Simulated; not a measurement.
# MgGa10O18 at 4 levels of theory: results, times and hardware

The system is a supercell of composition MgGa10O18 with a charge of −4 per cell. A run at the HSE06 level (29 atoms, 1×1×1 shifted k mesh) needed 19 s, on one NVIDIA H100 GPU and 2 threads of an AMD EPYC 7R13 (Zen 3).

Cell: 29 atoms, edges of 9.250, 5.877 and 6.416 Å, angles of 103.3°, 103.9° and 90°, 11.34 Å³ per atom. Single points with forces, computed with an electronic-structure code. Settings: no spin polarisation. Each one ran with one NVIDIA H100 GPU and 2 threads of an AMD EPYC 7R13 (Zen 3).
- LDA (plane waves to 420 eV with PAW (an earlier set); 1×1×1 shifted mesh): 8.2 s; gap 3.44 eV, largest force 0.662 eV/Å
- PBE (plane waves to 420 eV with PAW (an earlier set); 2×2×2 shifted mesh): 14 s; gap 2.90 eV, largest force 0.051 eV/Å
- r²SCAN (plane waves to 500 eV with PAW (an earlier set); 1×1×1 shifted mesh): 11 s; gap 4.11 eV, largest force 0.497 eV/Å
- HSE06 (plane waves to 420 eV with PAW (an earlier set); 1×1×1 shifted mesh): 19 s; gap 5.34 eV, largest force 0.623 eV/Å

No ratio to PBE is drawn for r²SCAN or HSE06, since the runs differ in settings. From LDA to HSE06 the gap goes from 3.44 to 5.34 eV. At one k point in this cell, the results of HSE06 may be off.

Each time is the wall time of a single run on a host shared with other jobs, which makes it rough. Other jobs may have used the GPU too. The times of the program are those of a development build of December 2026. Gaps lie between the cell's highest filled and lowest empty level on the k mesh. The 1×1×1 mesh is coarse, and a denser one would cost more. The results hold for the settings shown, and need not be converged.
